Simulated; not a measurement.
What PBE and r²SCAN cost for CoAsS

The system is a crystal of composition CoAsS. A run at the r²SCAN level (6 atoms, 8×10×6 k mesh) needed 45 s, on 1 thread of an Intel Xeon 6985P-C (Granite Rapids). Every run below took under a minute.

Cell: 6 atoms, space group P2/m, edges of 4.792, 3.381 and 5.627 Å, angles of 90°, 94.5° and 90°, 15.15 Å³ per atom. Single points with forces and stress, run with an electronic-structure code. Settings: an 8×10×6 k mesh; no spin polarisation.

Method  Basis        Gap (eV)  Pressure (GPa)  Largest force (eV/Å)  Wall time  Hardware                                       Notes
PBE     PAW, 420 eV  none      0.4             0.097                 23 s       1 thread, Intel Xeon 6985P-C (Granite Rapids)  also populations and fields on a grid
PBEsol  PAW, 420 eV  none      −5.7            0.040                 36 s       1 thread, Arm Neoverse V2                      also populations
r²SCAN  PAW, 500 eV  none      −1.9            0.286                 45 s       1 thread, Intel Xeon 6985P-C (Granite Rapids)

No ratio to PBE is drawn for r²SCAN, since the runs differ in settings.

The r²SCAN run was launched with:
    dft run input.yaml --threads 1 --pin off --max-ram 2560MiB --backend cpu --events-out ev --progress --plain --runs-dir out

Each time is the wall time of a single run on a shared host, where other jobs can slow it. The times of the program are those of a development build of December 2026. The results hold for the settings shown, and need not be converged.
